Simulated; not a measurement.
# Ta3SnS6 at 2 levels of theory: results, times and hardware

The system is a crystal of composition Ta3SnS6. A run at the r²SCAN level (20 atoms, 7×7×3 k mesh) finished in 1.8 min, on 1 thread of an Arm Neoverse V2. Every run below took under five minutes.

Cell: 20 atoms, space group P6_3/mcm, edges of 5.796, 5.796 and 14.561 Å, angles of 90°, 90° and 120°, 21.18 Å³ per atom. Single points with forces and stress, run with an electronic-structure code. Settings: no spin polarisation. Each run used 1 thread of an Arm Neoverse V2.
- PBE (plane waves to 420 eV with PAW; 3×3×2 mesh): 13 s; no gap, pressure 1.4 GPa, largest force 0.177 eV/Å
- r²SCAN (plane waves to 500 eV with PAW; 7×7×3 mesh; also populations and field gradients): 1.8 min; no gap, pressure −0.2 GPa, largest force 0.027 eV/Å

No cost ratio is given, since the runs differ in settings.

The r²SCAN run was launched with `dft run input.yaml --threads 1 --pin off --max-ram 2560MiB --backend cpu --events-out ev --progress --plain --runs-dir out`.

Each time is the wall time of a single run on a shared host, where other jobs can slow it. The times of the program are those of a development build of December 2026. The results hold for the settings shown, and need not be converged.
